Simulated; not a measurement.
# CH7OSi at 11 levels of theory: results, times and hardware

CH7OSi has 10 atoms, and is taken here with a charge of −1 and with spin multiplicity 1. A run at the CCSD(T)/def2-TZVPPD level (244 basis functions) needed 21 s, on 4 threads of an Intel Xeon 6975P-C (Granite Rapids).

Neighbour distances include: Si–O 1.73 Å, Si–C 1.92 Å, Si–H 1.53 to 1.63 Å, O–H 0.96 Å. Single points, computed with an electronic-structure code. Hardware for each run: 4 threads of an Intel Xeon 6975P-C (Granite Rapids).

| Method | Basis | Energy (hartree) | Correlation energy (hartree) | HOMO–LUMO gap (eV) | Wall time | Notes |
| --- | --- | --- | --- | --- | --- | --- |
| BLYP-D4 | def2-TZVPPD (244 functions) | −407.08992 | – | – | 1.1 s |  |
| PBE-D4 | def2-TZVPPD (244 functions) | −406.83521 | – | – | 1.0 s |  |
| B97M-V | def2-TZVPPD (244 functions) | −407.03546 | – | – | 3.2 s |  |
| r²SCAN-D4 | def2-TZVPPD (244 functions) | −407.03518 | – | – | 1.6 s |  |
| HF | STO-3G (26 functions) | −400.68965 | – | – | 0.10 s |  |
| B3LYP-D4 | def2-TZVPPD (244 functions) | −407.16956 | – | – | 1.3 s |  |
| PBE0-D4 | def2-TZVPPD (244 functions) | −406.87151 | – | 5.09 | 1.1 s |  |
| ωB97M-V | def2-TZVPPD (244 functions) | −407.04074 | – | – | 3.0 s |  |
| B2PLYP | def2-TZVPPD (244 functions) | −406.91073 | – | – | 2.5 s | 7 frozen orbitals |
| MP2 | def2-QZVPPD (436 functions) | −406.45665 | −0.64703 | – | 8.5 s | 7 frozen orbitals |
| CCSD(T) | def2-TZVPPD (244 functions) | −406.46212 | −0.66718 | – | 21 s | 7 frozen orbitals |

At the same numerical settings on the same kind of machine, ωB97M-V/def2-TZVPPD took about 3.0 times as long as PBE-D4/def2-TZVPPD, B2PLYP/def2-TZVPPD about 2.5 times and CCSD(T)/def2-TZVPPD about 21 times. No ratio to PBE-D4/def2-TZVPPD is drawn for MP2/def2-QZVPPD, since the runs differ in settings.

The CCSD(T)/def2-TZVPPD run was launched with `dft run in.yaml --threads 4 --pin off --events-out ev --progress --plain --max-ram 9574MiB`.

Each time is the wall time of a single run on a host shared with other jobs, which makes it rough. The times of the program are those of a development build of December 2026. Unless noted, its times include a search for a lower state from other starts. The results hold for the settings shown, and need not be converged.
